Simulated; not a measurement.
Timings for AuGa32P32: PBEsol and HSE06

The system is a supercell of composition AuGa32P32. A run at the HSE06 level (65 atoms, 1×1×1 shifted k mesh) took 81 s, on one NVIDIA H100 GPU and 4 threads of an AMD EPYC 7R13 (Zen 3). Every run below took under five minutes.

Cell: 65 atoms, edges of 10.877 Å, angles of 90°, 19.80 Å³ per atom. Single point with forces, populations, fields on a grid and analysis of states, run with an electronic-structure code. Settings: plane waves to 420 eV with PAW; a 1×1×1 shifted k mesh; spin-polarised; symmetry off. HSE06 took 81 s on one NVIDIA H100 GPU and 4 threads of an AMD EPYC 7R13 (Zen 3). Result: largest force 0.053 eV/Å.

At one k point in this cell, the results of HSE06 may be off.

Starting cell: 65 atoms, edges of 10.877 Å, angles of 90°, 19.80 Å³ per atom. Its atoms' positions may differ from those above. Relaxation of the atoms, computed with an electronic-structure code. Further output: populations and fields on a grid. Settings: plane waves to 420 eV with PAW; a 1×1×1 shifted k mesh; spin-polarised; symmetry off. PBEsol took 27 s on one NVIDIA H100 GPU and 4 threads of an AMD EPYC 7R13 (Zen 3). Result: gap 0.11 eV, net moment 0.99 μB.

The HSE06 run was launched with:
    dft run in.yaml --threads 4 --pin off --max-ram 42750MiB --runs-dir r --events-out ev --progress --plain --backend cuda --devices 0, --max-vram 37GiB

Times are wall-clock times, each measured once on a shared host, where other jobs can slow it. Other jobs may have used the GPU too. The program was a development build of December 2026, and later builds may differ in speed. With spin, its times can include a search for a lower state. Gaps lie between the cell's highest filled and lowest empty level on the k mesh. Results belong to these settings; their convergence is not shown here.
